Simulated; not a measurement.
# How long does CCSD(T) take for CH6O2Sn?

CH6O2Sn (SMILES C[OH+][SnH-][OH]) has 10 atoms, and is taken here as neutral and with spin multiplicity 1. A run at the CCSD(T)/def2-SVP level (98 basis functions) took 8.4 s, on 2 threads of an Arm Neoverse V2. Every run below took under ten seconds.

Neighbour distances include: Sn–O 2.09 to 2.37 Å, C–O 1.41 Å, Sn–H 1.81 Å, O–H 0.96 to 1.00 Å. Single points, run with an electronic-structure code. Settings: core potential. Each run used 2 threads of an Arm Neoverse V2.

| Method | Basis | Energy (hartree) | Correlation energy (hartree) | HOMO–LUMO gap (eV) | Dipole (D) | Wall time | Notes |
| --- | --- | --- | --- | --- | --- | --- | --- |
| PBE0 | def2-TZVPD (227 functions) | −406.34900 | – | 5.09 | 2.06 | 6.0 s | also forces |
| MP2 | def2-TZVPP (227 functions) | −405.52117 | −1.00075 | – | – | 4.2 s | 7 frozen orbitals |
| CCSD(T) | def2-SVP (98 functions) | −404.97401 | −0.69643 | – | – | 8.4 s | 7 frozen orbitals |

No ratio to PBE0/def2-TZVPD is drawn for MP2/def2-TZVPP or CCSD(T)/def2-SVP, since the runs differ in settings.

The CCSD(T)/def2-SVP run was launched with `dft run input.yaml --threads 2 --pin off --max-ram 4350MiB --events-out events.jsonl --progress --plain --runs-dir runs`.

Each time is the wall time of a single run on a shared host, where other jobs can slow it. The program was a development build of December 2026, and later builds may differ in speed. Unless noted, its times include a search for a lower state from other starts. The results hold for the settings shown, and need not be converged.
